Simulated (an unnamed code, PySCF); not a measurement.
Timings for C3H9BF: PBE0

C3H9BF (SMILES C[B-](C)(C)F) has 14 atoms, and is taken here with a charge of −1 and with spin multiplicity 1. An NMR calculation at the PBE0/pcSseg-1 level (130 basis functions) needed 12 s in PySCF, on 1 thread of an Arm Neoverse V1.

Neighbour distances: B–F 1.48 Å, B–C 1.64 Å, C–H 1.11 Å. NMR calculation, run with PySCF 2.14.0 (with in-house routines). Settings: pcSseg-1 (130 functions); density fitting. PBE0 took 12 s on 1 thread of an Arm Neoverse V1. Result: mean C shielding 170.7 ppm, mean H shielding 32.00 ppm, HOMO–LUMO gap 7.79 eV.

Neighbour distances at the start: B–F 1.46 Å, B–C 1.65 Å, C–H 1.09 Å. Geometry optimisation, run with the unnamed code. Settings: STO-3G (34 functions); no search from other starts; PBE. Result: energy −240.91308 hartree.

Each time is the wall time of a single run on a shared host, where other jobs can slow it. The unnamed code was a development build of December 2026. Results belong to these settings; their convergence is not shown here.
